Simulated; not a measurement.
# Timings for Ga2H4O2Cl2: r²SCAN, CCSD(T) and more

Ga2H4O2Cl2 has 10 atoms, and is taken here as neutral and with spin multiplicity 1. A run at the CCSD(T)/def2-SVP level (148 basis functions) took 45 s, on 2 threads of a virtual AMD Turin (Zen 5). Every run below took under a minute.

Neighbour distances include: Ga–Ga 2.96 Å, Ga–Cl 2.14 Å, Ga–O 1.91 to 1.98 Å, Ga–H 1.56 Å. Single points, run with an electronic-structure code. Each run used 2 threads of a virtual AMD Turin (Zen 5).

| Method | Basis | Energy (hartree) | Correlation energy (hartree) | Wall time | Notes |
| --- | --- | --- | --- | --- | --- |
| MP2 | def2-TZVPP (298 functions) | −4919.21833 | −1.32109 | 10 s | 30 frozen orbitals |
| CCSD(T) | def2-SVP (148 functions) | −4918.01884 | −1.12071 | 45 s | 30 frozen orbitals |

No ratio is drawn from the two times, since the runs differ in settings.

Another geometry was used too. Neighbour distances include: Ga–Ga 2.97 Å, Ga–Cl 2.07 Å, Ga–O 1.93 to 1.99 Å, Ga–H 1.54 Å. Single point, computed with an electronic-structure code. Settings: def2-SVP (148 functions); no search from other starts. r²SCAN-D4 took 2.0 s on 2 threads of a virtual AMD Turin (Zen 5). Result: energy −4922.14626 hartree, HOMO–LUMO gap 5.89 eV.

The CCSD(T)/def2-SVP run was launched with `dft run input.yaml --threads 2 --pin off --max-ram 6090MiB --events-out events.jsonl --progress --plain --runs-dir runs`.

Each time is the wall time of a single run on a shared host, where other jobs can slow it. The program was a development build of December 2026, and later builds may differ in speed. Unless noted, its times include a search for a lower state from other starts. The results hold for the settings shown, and need not be converged.
